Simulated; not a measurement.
# CH5Cl2GeN: results and run times by method

CH5Cl2GeN (SMILES C[NH][GeH]([Cl])[Cl]) has 10 atoms, and is taken here as neutral and with spin multiplicity 1. A run at the CCSD(T)/def2-TZVPP level (264 basis functions) needed 9.0 min, on 4 threads of an Arm Neoverse N1.

Neighbour distances include: Ge–Cl 2.14 to 2.16 Å, Ge–N 1.81 Å, C–N 1.45 Å, Ge–H 1.53 Å. Single points, run with an electronic-structure code. Each one ran with 4 threads of an Arm Neoverse N1.

| Method | Basis | Energy (hartree) | Correlation energy (hartree) | HOMO–LUMO gap (eV) | Dipole (D) | Wall time | Notes |
| --- | --- | --- | --- | --- | --- | --- | --- |
| LDA | def2-TZVPP (264 functions) | −3086.46792 | – | 4.55 | – | 2.6 s |  |
| BLYP-D4 | def2-TZVPP (264 functions) | −3093.45610 | – | 4.61 | – | 4.2 s |  |
| B97M-V | def2-TZVPP (264 functions) | −3092.80204 | – | 5.41 | – | 22 s |  |
| r²SCAN-D4 | def2-TZVPP (264 functions) | −3093.31369 | – | 5.27 | 2.43 | 11 s | also forces |
| HSE06-D4 | def2-TZVPP (264 functions) | −3092.74643 | – | 6.31 | – | 8.5 s |  |
| PBE0-D4 | def2-TZVPP (264 functions) | −3092.76696 | – | 7.08 | – | 8.0 s |  |
| r²SCAN0-D4 | def2-TZVPP (264 functions) | −3093.27903 | – | 7.47 | – | 13 s |  |
| B2PLYP | def2-TZVPP (264 functions) | −3092.72606 | – | – | – | 13 s | 21 frozen orbitals |
| MP2 | def2-QZVPP (493 functions) | −3091.18001 | −1.34442 | – | – | 49 s | 21 frozen orbitals |
| RPA@PBE | def2-TZVPP (264 functions) | −3091.32625 | −1.63708 | – | – | 11 s | 21 frozen orbitals |
| CCSD(T) | def2-TZVPP (264 functions) | −3090.87085 | −1.10731 | – | – | 9.0 min | 21 frozen orbitals |

With matching settings and hardware, B2PLYP/def2-TZVPP took about 4.9 times as long as LDA/def2-TZVPP, RPA@PBE/def2-TZVPP about 4.3 times and CCSD(T)/def2-TZVPP about 210 times. No ratio to LDA/def2-TZVPP is drawn for r²SCAN-D4/def2-TZVPP or MP2/def2-QZVPP, since the runs differ in settings.

The CCSD(T)/def2-TZVPP run was launched with `dft run in.yaml --threads 4 --pin off --events-out ev --progress --plain --max-ram 10444MiB`.

Each time is the wall time of a single run on a host shared with other jobs, which makes it rough. The program was a development build of December 2026, and later builds may differ in speed. Unless noted, its times include a search for a lower state from other starts. Results belong to these settings; their convergence is not shown here.
